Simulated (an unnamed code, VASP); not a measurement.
How long does HSE06 take for Si96C95?

The system is a supercell of composition Si96C95 with a charge of +2 per cell. A run at the HSE06 level (191 atoms, 1×1×1 shifted k mesh) finished in 1.9 min in the unnamed code, on one NVIDIA GB300 GPU and 8 threads of an Arm Neoverse V2.

Cell: 191 atoms, edges of 12.312, 15.994 and 10.076 Å, angles of 90°, 10.39 Å³ per atom. Single points with forces, populations and analysis of states, run with the unnamed code. Settings: a 1×1×1 shifted k mesh; no spin polarisation; symmetry off. Hardware for each run: one NVIDIA GB300 GPU and 8 threads of an Arm Neoverse V2.

Method  Basis        Gap (eV)  Largest force (eV/Å)  Wall time
r²SCAN  PAW, 500 eV  2.07      0.140                 12 s
HSE06   PAW, 420 eV  2.67      0.246                 1.9 min

No ratio is drawn from the two times, since the runs differ in settings.

Cell: 191 atoms, edges of 12.312, 15.994 and 10.076 Å, angles of 90°, 10.39 Å³ per atom. Its atoms' positions may differ from those above. Single point with forces, stress and fields on a grid, run with VASP 6.6.1. Settings: plane waves to 520 eV with PAW (C, Si); a 1×1×1 shifted k mesh; no spin polarisation; symmetry off; PBEsol. Result: largest force 0.039 eV/Å.

The HSE06 run was launched with:
    dft run in.yaml --threads 8 --pin off --max-ram 118750MiB --runs-dir r --events-out ev --progress --plain --backend cuda --devices 0,

Each time is the wall time of a single run on a host shared with other jobs, which makes it rough. Other jobs may have used the GPU too. The times of the unnamed code are those of a development build of December 2026. Gaps lie between the cell's highest filled and lowest empty level on the k mesh. Results belong to these settings; their convergence is not shown here.
